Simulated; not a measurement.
# What PBE and r²SCAN cost for BeZn2Se3

The system is a crystal of composition BeZn2Se3. A run at the r²SCAN level (12 atoms, 6×6×4 k mesh) took 53 s, on 1 thread of an AMD EPYC 9R45 (Zen 5). Every run below took under five minutes.

Cell: 12 atoms, space group Cmc2_1, edges of 6.774, 6.774 and 6.419 Å, angles of 90°, 90° and 60°, 21.27 Å³ per atom. Single points, computed with an electronic-structure code. Settings: a 6×6×4 k mesh; no spin polarisation. Each one ran with 1 thread of an AMD EPYC 9R45 (Zen 5).

| Method | Basis | Gap (eV) | Pressure (GPa) | Largest force (eV/Å) | Wall time | Notes |
| --- | --- | --- | --- | --- | --- | --- |
| PBE | PAW, 420 eV | 1.99 | – | – | 98 s | started from an earlier run; also bands on a path |
| r²SCAN | PAW, 500 eV | 2.58 | −1.7 | 0.159 | 53 s | also forces and stress |

No cost ratio is given, since the runs differ in settings.

The r²SCAN run was launched with `dft run input.yaml --threads 1 --pin off --max-ram 2560MiB --backend cpu --events-out ev --progress --plain --runs-dir out`.

Times are wall-clock times, each measured once on a host shared with other jobs, which makes it rough. The times of the program are those of a development build of December 2026. Gaps are read on the k mesh, which can miss the band edges. Results belong to these settings; their convergence is not shown here.
